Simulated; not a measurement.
# C2H4ClGaS at 2 levels of theory: results, times and hardware

C2H4ClGaS has 9 atoms, and is taken here as neutral and with spin multiplicity 3, which need not be its ground state. A run at the PBE-QIDH/def2-TZVP level (208 basis functions) needed 97 s, on 4 threads of an Intel Xeon Platinum 8488C (Sapphire Rapids). Every run below took under five minutes.

Neighbour distances include: Ga–Cl 2.14 Å, Ga–S 2.65 Å, Ga–C 1.98 Å, C–S 1.83 Å. Single points with forces, run with an electronic-structure code. Settings: unrestricted. Hardware for each run: 4 threads of an Intel Xeon Platinum 8488C (Sapphire Rapids).
- LC-ωPBE (STO-3G, 50 functions): 4.3 s; energy −2828.30825 hartree, dipole 1.64 D
- PBE-QIDH (def2-TZVP, 208 functions; 21 frozen orbitals): 97 s; energy −2860.64353 hartree

No cost ratio is given, since the runs differ in settings.

The PBE-QIDH/def2-TZVP run was launched with `dft run in.yaml --threads 4 --pin off --events-out ev --progress --plain --max-ram 10444MiB`.

Times are wall-clock times, each measured once on a shared host, where other jobs can slow it. The times of the program are those of a development build of December 2026. Unless noted, its times include a search for a lower state from other starts. The results hold for the settings shown, and need not be converged.
